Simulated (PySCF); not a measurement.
# GdP5F2: results and run times by method

GdP5F2 has 8 atoms, and is taken here as neutral and with spin multiplicity 1. A run at the B3LYP level (151 basis functions) needed 8.0 s in PySCF, on 4 threads of an Intel Xeon 6975P-C (Granite Rapids), building on an earlier run. Every run below took under a minute.

Neighbour distances: Gd–P 3.18 to 3.23 Å, Gd–F 2.03 Å, P–P 2.14 to 2.15 Å. Single points with forces, computed with PySCF 2.14.0. Settings: Gd lcecp-1-SVP with ECP53, P def2-SVP, F def2-SVP (151 functions); density fitting; 7 f electrons in the core, outside the multiplicity; started from an earlier run. Hardware for each run: 4 threads of an Intel Xeon 6975P-C (Granite Rapids).

| Method | Energy (hartree) | HOMO–LUMO gap (eV) | Dipole (D) | Wall time |
| --- | --- | --- | --- | --- |
| M06-L | −1941.92985 | 2.53 | 1.08 | 11 s |
| B3LYP | −1942.02817 | 3.66 | 1.84 | 8.0 s |
| CAM-B3LYP | −1941.86694 | 6.15 | 1.92 | 11 s |
| ωB97X | −1941.85362 | 7.99 | 1.75 | 10 s |

No ratio to M06-L is drawn for B3LYP, CAM-B3LYP or ωB97X, because of a start from an earlier run.

The B3LYP run was launched with `OMP_NUM_THREADS=4 python run.py`.

Each time is the wall time of a single run on a shared host, where other jobs can slow it. Results belong to these settings; their convergence is not shown here.
